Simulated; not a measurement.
# C3H8Cl2Ge at 4 levels of theory: results, times and hardware

C3H8Cl2Ge (SMILES C[CH2][Ge]([CH3])([Cl])[Cl]) has 14 atoms, and is taken here as neutral and with spin multiplicity 1. A run at the CCSD(T)/def2-SVP level (150 basis functions) needed 53 s, on 2 threads of an Intel Xeon Platinum 8259CL (Cascade Lake). Every run below took under a minute.

Neighbour distances: Ge–Cl 2.20 Å, Ge–C 1.96 to 1.97 Å, C–C 1.53 Å, C–H 1.09 to 1.10 Å. Single points, run with an electronic-structure code. Each one ran with 2 threads of an Intel Xeon Platinum 8259CL (Cascade Lake).

| Method | Basis | Energy (hartree) | Correlation energy (hartree) | HOMO–LUMO gap (eV) | Dipole (D) | Wall time | Notes |
| --- | --- | --- | --- | --- | --- | --- | --- |
| PBE0 | def2-SVPD (216 functions) | −3115.32942 | – | 7.87 | 3.59 | 17 s | also forces |
| MP2 | def2-TZVPP (337 functions) | −3113.98034 | −1.16132 | – | – | 24 s | 22 frozen orbitals |
| CCSD(T) | def2-SVP (150 functions) | −3113.11988 | −1.01291 | – | – | 53 s | 22 frozen orbitals |

No ratio to PBE0/def2-SVPD is drawn for MP2/def2-TZVPP or CCSD(T)/def2-SVP, since the runs differ in settings.

Another geometry was used too. Neighbour distances: Ge–Cl 2.14 Å, Ge–C 2.00 to 2.02 Å, C–C 1.52 Å, C–H 1.08 to 1.09 Å. Single point, computed with an electronic-structure code. Settings: def2-SVP (150 functions); no search from other starts. r²SCAN-D4 took 5.1 s on 2 threads of an Intel Xeon Platinum 8259CL (Cascade Lake). Result: energy −3115.87695 hartree.

The CCSD(T)/def2-SVP run was launched with `dft run input.yaml --threads 2 --pin off --max-ram 4350MiB --events-out events.jsonl --progress --plain --runs-dir runs`.

Times are wall-clock times, each measured once on a host shared with other jobs, which makes it rough. The program was a development build of December 2026, and later builds may differ in speed. Unless noted, its times include a search for a lower state from other starts. The results hold for the settings shown, and need not be converged.
